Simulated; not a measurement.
Timings for GeSiNH6OF: PBE, CCSD(T) and more

GeSiNH6OF has 11 atoms, and is taken here with a charge of +1 and with spin multiplicity 2. A run at the CCSD(T)/def2-TZVPP level (267 basis functions) took 32 s, on one NVIDIA H100 GPU and 2 threads of an AMD EPYC 7R13 (Zen 3). Every run below took under a minute.

Neighbour distances include: Ge–N 1.85 Å, Si–F 1.60 Å, Si–O 1.63 Å, Si–N 1.70 Å. Single points, run with an electronic-structure code. Settings: unrestricted.

Method     Basis                       Energy (hartree)  Correlation energy (hartree)  Wall time  Hardware                                            Notes
PBE-D4     def2-TZVPP (267 functions)  −2599.13793       –                             13 s       2 threads, AMD EPYC 7R13 (Zen 3)
r²SCAN-D4  def2-TZVPP (267 functions)  −2599.70722       –                             22 s       2 threads, AMD EPYC 7R13 (Zen 3)
B3LYP-D4   def2-TZVPP (267 functions)  −2599.92554       –                             13 s       2 threads, AMD EPYC 7R13 (Zen 3)
PBE0-D4    def2-TZVPP (267 functions)  −2599.22055       –                             13 s       2 threads, AMD EPYC 7R13 (Zen 3)
ωB97M-V    def2-TZVPP (267 functions)  −2599.62610       –                             31 s       2 threads, AMD EPYC 7R13 (Zen 3)
B2PLYP     def2-TZVPP (267 functions)  −2599.20696       –                             29 s       2 threads, AMD EPYC 7R13 (Zen 3)                    17 frozen orbitals
MP2        def2-QZVPP (510 functions)  −2597.93369       −1.35737                      10 s       1 × NVIDIA H100 + 2 threads, AMD EPYC 7R13 (Zen 3)  17 frozen orbitals
CCSD(T)    def2-TZVPP (267 functions)  −2597.61462       −1.10217                      32 s       1 × NVIDIA H100 + 2 threads, AMD EPYC 7R13 (Zen 3)  17 frozen orbitals

No ratio to PBE-D4/def2-TZVPP is drawn for the higher levels, because of different hardware or settings or searches for a lower state.

The CCSD(T)/def2-TZVPP run was launched with:
    dft run in.yaml --threads 2 --pin off --events-out ev --progress --plain --max-ram 31744MiB --backend cuda --devices 0, --max-vram 18GiB

Times are wall-clock times, each measured once on a host shared with other jobs, which makes it rough. Other jobs may have used the GPU too. The program was a development build of December 2026, and later builds may differ in speed. Unless noted, its times include a search for a lower state from other starts. The results hold for the settings shown, and need not be converged.
